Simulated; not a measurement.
# The cost of calculations on CH8GaN

CH8GaN has 11 atoms, and is taken here as neutral and with spin multiplicity 1. A geometry optimisation at the B3LYP-D4/def2-SVP level (100 basis functions) needed 21 s, on 2 threads of an Arm Neoverse V1. Every run below took under a minute.

Neighbour distances at the start: Ga–N 1.89 Å, Ga–H 1.56 Å, N–H 1.02 Å, C–H 1.10 to 1.11 Å. No bond of normal length joins GaNH4 and CH4, which come within 2.27 Å. Geometry optimisation, computed with an electronic-structure code. Settings: def2-SVP (100 functions). B3LYP-D4 took 21 s on 2 threads of an Arm Neoverse V1. Result: energy −2022.27349 hartree, dipole 1.22 D.

Neighbour distances at the start: Ga–N 1.83 Å, Ga–H 1.57 Å, N–H 1.02 Å, C–H 1.11 Å. No bond of normal length joins GaNH4 and CH4, which come within 1.88 Å. Geometry optimisation, computed with an electronic-structure code. Settings: def2-SVP (100 functions). revPBE-D4 took 24 s on 2 threads of an Intel Xeon 6975P-C (Granite Rapids). Result: energy −2022.05088 hartree, dipole 1.30 D.

The B3LYP-D4 run was launched with `dft run input.yaml --threads 2 --pin off --max-ram 3072MiB --backend cpu --events-out ev --progress --plain --runs-dir out`.

Times are wall-clock times, each measured once on a shared host, where other jobs can slow it. The program was a development build of December 2026, and later builds may differ in speed. Unless noted, its times include a search for a lower state from other starts. The results hold for the settings shown, and need not be converged.
